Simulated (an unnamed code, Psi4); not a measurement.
What CCSD(T) cost for C2H6ClY

C2H6ClY (SMILES [CH3][Y]([CH3])[Cl]) has 10 atoms, and is taken here as neutral and with spin multiplicity 1. A run at the CCSD(T)/def2-TZVPP level (244 basis functions) needed 2.5 min in the unnamed code, on 4 threads of an Arm Neoverse V2.

Neighbour distances: Y–Cl 2.46 Å, Y–C 2.33 Å, C–H 1.10 Å. Single points, computed with the unnamed code. Settings: core potential. Each run used 4 threads of an Arm Neoverse V2.

Method     Basis                       Energy (hartree)  Correlation energy (hartree)  HOMO–LUMO gap (eV)  Dipole (D)  Wall time  Notes
LDA        def2-TZVPP (244 functions)  −576.07950        –                             2.69                –           1.2 s
BLYP-D4    def2-TZVPP (244 functions)  −578.38733        –                             2.52                –           2.5 s
B97M-V     def2-TZVPP (244 functions)  −578.36035        –                             3.13                –           8.5 s
r²SCAN-D4  def2-TZVPP (244 functions)  −578.39812        –                             3.39                3.95        4.7 s      also forces
HSE06-D4   def2-TZVPP (244 functions)  −578.18724        –                             3.92                –           3.0 s
LC-ωPBE    def2-TZVPP (244 functions)  −578.30667        –                             9.20                –           2.5 s
PBE0-D4    def2-TZVPP (244 functions)  −578.20193        –                             4.67                –           2.8 s
PBE-QIDH   def2-TZVPP (244 functions)  −578.04989        –                             –                   –           5.0 s      7 frozen orbitals
MP2        def2-QZVPP (445 functions)  −577.66131        −0.90402                      –                   –           14 s       7 frozen orbitals
RPA@PBE    def2-TZVPP (244 functions)  −578.02647        −1.33682                      –                   –           6.0 s      7 frozen orbitals
CCSD(T)    def2-TZVPP (244 functions)  −577.63182        −0.89390                      –                   –           2.5 min    7 frozen orbitals

On like hardware and at like settings, PBE-QIDH/def2-TZVPP took about 4.0 times as long as LDA/def2-TZVPP, RPA@PBE/def2-TZVPP about 4.8 times and CCSD(T)/def2-TZVPP about 120 times. No ratio to LDA/def2-TZVPP is drawn for r²SCAN-D4/def2-TZVPP or MP2/def2-QZVPP, since the runs differ in settings.

Neighbour distances: Y–Cl 2.46 Å, Y–C 2.33 Å, C–H 1.10 Å. Single points, run with Psi4 1.11. Settings: density fitting; core potential. Hardware for each run: 2 threads of an AMD EPYC 9R45 (Zen 5).

Method     Basis                       Energy (hartree)  Correlation energy (hartree)  HOMO–LUMO gap (eV)  Dipole (D)  Notes
PBE-D4     def2-TZVPP (244 functions)  −578.16267        –                             2.72                3.91
r²SCAN-D4  def2-TZVPP (244 functions)  −578.39813        –                             3.40                4.13
B3LYP-D4   def2-TZVPP (244 functions)  −578.51136        –                             4.10                4.09
MP2        def2-QZVPP (445 functions)  −577.66094        −0.90419                      –                   –           7 frozen orbitals; density fitting for correlation
CCSD(T)    def2-TZVPP (244 functions)  −577.63240        −0.89499                      –                   –           7 frozen orbitals; density fitting for correlation

No ratio to PBE-D4/def2-TZVPP is drawn for the higher levels, since the runs differ in settings.

The CCSD(T)/def2-TZVPP (unnamed code) run was launched with:
    dft run in.yaml --threads 4 --pin off --events-out ev --progress --plain --max-ram 10444MiB

Times are wall-clock times, each measured once on a host shared with other jobs, which makes it rough. The times of the unnamed code are those of a development build of December 2026. Unless noted, its times include a search for a lower state from other starts. Results belong to these settings; their convergence is not shown here.
